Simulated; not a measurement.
# SiNH4SOCl: results and run times by method

SiNH4SOCl has 9 atoms, and is taken here with a charge of +1 and with spin multiplicity 2. A run at the revPBE0-D3(BJ)/def2-SVPD level (153 basis functions) needed 4.1 s, on 4 threads of an AMD EPYC 9R45 (Zen 5).

Neighbour distances include: Si–Cl 2.06 Å, Si–S 2.12 Å, Si–O 1.63 Å, Si–N 1.69 Å. Single points, run with an electronic-structure code. Each run used 4 threads of an AMD EPYC 9R45 (Zen 5).

| Method | Basis | Energy (hartree) | Wall time | Notes |
| --- | --- | --- | --- | --- |
| BLYP | def2-TZVP (197 functions) | −1280.15962 | 3.8 s | unrestricted; also forces |
| revPBE | def2-TZVPD (248 functions) | −1279.93428 | 7.0 s | restricted open-shell |
| revPBE0-D3(BJ) | def2-SVPD (153 functions) | −1279.40240 | 4.1 s | restricted open-shell |

No ratio to BLYP/def2-TZVP is drawn for revPBE0-D3(BJ)/def2-SVPD, since the runs differ in settings.

The revPBE0-D3(BJ)/def2-SVPD run was launched with `dft run in.yaml --threads 4 --pin off --events-out ev --progress --plain --max-ram 10444MiB`.

Times are wall-clock times, each measured once on a shared host, where other jobs can slow it. The times of the program are those of a development build of December 2026. Unless noted, its times include a search for a lower state from other starts. Results belong to these settings; their convergence is not shown here.
